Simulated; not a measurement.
The cost of calculations on Zn8H22S8

Zn8H22S8 has 38 atoms, and is taken here as neutral and with spin multiplicity 3, which need not be its ground state. A run at the PBE0-D4/def2-SVP level (502 basis functions) finished in 26 s, on one NVIDIA H100 GPU and 2 threads of an AMD EPYC 7R13 (Zen 3). Every run below took under a minute.

Neighbour distances include: Zn–Zn 2.73 to 2.74 Å, Zn–S 2.35 to 2.54 Å, Zn–H 1.54 to 1.61 Å, S–H 1.36 to 1.38 Å. No bond of normal length joins Zn8H20S8 and H2, which come within 2.24 Å. Single points, computed with an electronic-structure code. Settings: unrestricted; no search from other starts. Each run used one NVIDIA H100 GPU and 2 threads of an AMD EPYC 7R13 (Zen 3).

Method            Basis                     Energy (hartree)  Wall time  Notes
PBE-D4            def2-SVP (502 functions)  −17427.34883      19 s       density fitting; started from an earlier run
HF                def2-SVP (502 functions)  −17412.41433      19 s       density fitting
B3LYP-D3(BJ)-ATM  6-31G (364 functions)     −17431.57631      27 s
PBE0-D4           def2-SVP (502 functions)  −17427.83603      26 s       density fitting

No ratio to PBE-D4/def2-SVP is drawn for B3LYP-D3(BJ)-ATM/6-31G or PBE0-D4/def2-SVP, since the runs differ in settings.

The PBE0-D4/def2-SVP run was launched with:
    dft run in.yaml --threads 2 --pin off --events-out ev --progress --plain --max-ram 32768MiB --backend cuda --devices 0, --max-vram 18GiB

Times are wall-clock times, each measured once on a host shared with other jobs, which makes it rough. Other jobs may have used the GPU too. The program was a development build of December 2026, and later builds may differ in speed. The results hold for the settings shown, and need not be converged.
